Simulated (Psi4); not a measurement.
# What HF and B3LYP cost for ZnBH3O

ZnBH3O (SMILES [BH2][Zn][OH]) has 6 atoms, and is taken here as neutral and with spin multiplicity 3, which need not be its ground state. A run at the B3LYP/6-31G* level (75 basis functions) finished in 32 s in Psi4, on 1 thread of an Intel Xeon Platinum 8259CL (Cascade Lake). Every run below took under a minute.

Neighbour distances: Zn–O 1.78 Å, Zn–B 2.04 Å, O–H 0.96 Å, B–H 1.20 Å. Single points with forces, computed with Psi4 1.11. Settings: unrestricted. Each one ran with 1 thread of an Intel Xeon Platinum 8259CL (Cascade Lake).

| Method | Basis | Energy (hartree) | Dipole (D) | Wall time | Notes |
| --- | --- | --- | --- | --- | --- |
| HF | 3-21G (51 functions) | −1869.40743 | 3.10 | 4.5 s |  |
| B3LYP | 6-31G* (75 functions) | −1880.86653 | 1.92 | 32 s | Cartesian functions |

No cost ratio is given, since the runs differ in settings.

The B3LYP/6-31G* run was launched with `python job.py`.

Each time is the wall time of a single run on a host shared with other jobs, which makes it rough. The results hold for the settings shown, and need not be converged.
